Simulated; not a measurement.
What HF and r²SCAN cost for C3H4Ga

C3H4Ga (SMILES [CH]=[C](C)[Ga]) has 8 atoms, and is taken here as neutral and with spin multiplicity 2. A run at the r²SCAN-D4/def2-SVP level (94 basis functions) finished in 5.1 s, on 2 threads of an Intel Xeon at 2.5 GHz (Skylake/Cascade Lake). Every run below took under a minute.

Neighbour distances: Ga–C 2.16 Å, C–C 1.30 to 1.50 Å, C–H 1.09 to 1.10 Å. Single points, run with an electronic-structure code. Settings: unrestricted. Hardware for each run: 2 threads of an Intel Xeon at 2.5 GHz (Skylake/Cascade Lake).

Method     Basis                    Energy (hartree)  Wall time  Notes
r²SCAN-D4  def2-SVP (94 functions)  −2041.05758       5.1 s      no search from other starts
HF         STO-3G (37 functions)    −2015.40060       15 s

No ratio is drawn from the two times, since the runs differ in settings. ⟨S²⟩ of the unrestricted determinant reaches 2.27, against 0.75 for a pure spin state.

The r²SCAN-D4/def2-SVP run was launched with:
    dft run input.yaml --threads 2 --pin off --max-ram 4350MiB --events-out events.jsonl --progress --plain --runs-dir runs

Each time is the wall time of a single run on a host shared with other jobs, which makes it rough. The program was a development build of December 2026, and later builds may differ in speed. Unless noted, its times include a search for a lower state from other starts. The results hold for the settings shown, and need not be converged.
